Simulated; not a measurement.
# The cost of calculations on Sr11

The system is a slab of composition Sr11. A run at the r²SCAN level (11 atoms, 7×10×1 k mesh) took 1.8 min, on 2 threads of an Intel Xeon at 2.3 GHz.

Starting cell: 11 atoms, edges of 5.797, 4.099 and 40.496 Å, angles of 90°. Relaxation of the atoms, computed with an electronic-structure code. Settings: plane waves to 420 eV with PAW; a 7×10×1 k mesh; no spin polarisation. LDA took 2.2 min on 2 threads of an Intel Xeon at 2.3 GHz. Result: no gap.

Another structure of this composition: 11 atoms, edges of 6.100, 4.314 and 41.568 Å, angles of 90°. Single point with forces, computed with an electronic-structure code. Settings: plane waves to 500 eV with PAW; a 7×10×1 k mesh; no spin polarisation. r²SCAN took 1.8 min on 2 threads of an Intel Xeon at 2.3 GHz. Result: no gap, largest force 0.059 eV/Å.

The r²SCAN run was launched with `dft run input.yaml --threads 2 --pin off --max-ram 4096MiB --backend cpu --events-out ev --progress --plain --runs-dir out`.

Each time is the wall time of a single run on a host shared with other jobs, which makes it rough. The times of the program are those of a development build of December 2026. The results hold for the settings shown, and need not be converged.
